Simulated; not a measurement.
# CH6InSi at 2 levels of theory: results, times and hardware

CH6InSi (SMILES [CH3][InH][SiH2+]) has 9 atoms, and is taken here with a charge of +1 and with spin multiplicity 1. A run at the r²SCAN-D4/def2-SVP level (88 basis functions) finished in 1.4 s, on 2 threads of an Intel Xeon Platinum 8259CL (Cascade Lake). Every run below took under ten seconds.

Neighbour distances include: In–Si 2.87 Å, In–C 2.24 Å, In–H 1.77 Å, Si–H 1.48 Å. Single points, computed with an electronic-structure code. Hardware for each run: 2 threads of an Intel Xeon Platinum 8259CL (Cascade Lake).
- r²SCAN-D4 (def2-SVP, 88 functions; no search from other starts; core potential): 1.4 s; energy −520.88527 hartree, HOMO–LUMO gap 2.08 eV
- HF (STO-3G, 47 functions): 0.56 s; energy −6009.18306 hartree

No ratio is drawn from the two times, since the runs differ in settings.

The r²SCAN-D4/def2-SVP run was launched with `dft run input.yaml --threads 2 --pin off --max-ram 4350MiB --events-out events.jsonl --progress --plain --runs-dir runs`.

Each time is the wall time of a single run on a host shared with other jobs, which makes it rough. The program was a development build of December 2026, and later builds may differ in speed. Unless noted, its times include a search for a lower state from other starts. Results belong to these settings; their convergence is not shown here.
